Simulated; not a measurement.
How long does r²SCAN take for NaCaSnHS?

NaCaSnHS has 5 atoms, and is taken here as neutral and with spin multiplicity 1. A run at the r²SCAN-D4/def2-SVP level (88 basis functions) took 2.3 s, on 2 threads of an Intel Xeon at 2.7 GHz. Every run below took under ten seconds.

Neighbour distances include: Ca–Sn 2.93 Å, Sn–S 2.29 Å, Na–Sn 3.77 Å, Na–Ca 3.07 Å. Single points, computed with an electronic-structure code. Each run used 2 threads of an Intel Xeon at 2.7 GHz.

Method     Basis                    Energy (hartree)  Wall time  Notes
r²SCAN-D4  def2-SVP (88 functions)  −1452.67976       2.3 s      no search from other starts; core potential
HF         STO-3G (59 functions)    −7186.77614       1.2 s

No cost ratio is given, since the runs differ in settings.

The r²SCAN-D4/def2-SVP run was launched with:
    dft run input.yaml --threads 2 --pin off --max-ram 4350MiB --events-out events.jsonl --progress --plain --runs-dir runs

Times are wall-clock times, each measured once on a host shared with other jobs, which makes it rough. The times of the program are those of a development build of December 2026. Unless noted, its times include a search for a lower state from other starts. The results hold for the settings shown, and need not be converged.
